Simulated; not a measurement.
# How long does HSE06 take for BSi32C32?

The system is a supercell of composition BSi32C32 with a charge of +3 per cell. A run at the HSE06 level (65 atoms, 1×1×1 shifted k mesh) finished in 1.7 min, on 7 threads of an Arm Neoverse V2.

Cell: 65 atoms, edges of 8.714 Å, angles of 90°, 10.18 Å³ per atom. Single point with forces, populations and analysis of states, run with an electronic-structure code. Settings: plane waves to 420 eV with PAW; a 1×1×1 shifted k mesh; no spin polarisation; symmetry off. HSE06 took 1.7 min on 7 threads of an Arm Neoverse V2. Result: largest force 0.261 eV/Å.

At one k point in this cell, the results of HSE06 may be off.

Starting cell: 65 atoms, edges of 8.714 Å, angles of 90°, 10.18 Å³ per atom. Its atoms' positions may differ from those above. Relaxation of the atoms, computed with an electronic-structure code. Further output: populations. Settings: plane waves to 420 eV with PAW; a 1×1×1 shifted k mesh; no spin polarisation; symmetry off. PBEsol took 31 s on 7 threads of an Arm Neoverse V2. Result: gap 1.24 eV.

The HSE06 run was launched with `dft run in.yaml --threads 7 --pin off --max-ram 13300MiB --runs-dir r --events-out ev --progress --plain`.

Times are wall-clock times, each measured once on a shared host, where other jobs can slow it. The program was a development build of December 2026, and later builds may differ in speed. Gaps lie between the cell's highest filled and lowest empty level on the k mesh. The 1×1×1 mesh is coarse, and a denser one would cost more. The results hold for the settings shown, and need not be converged.
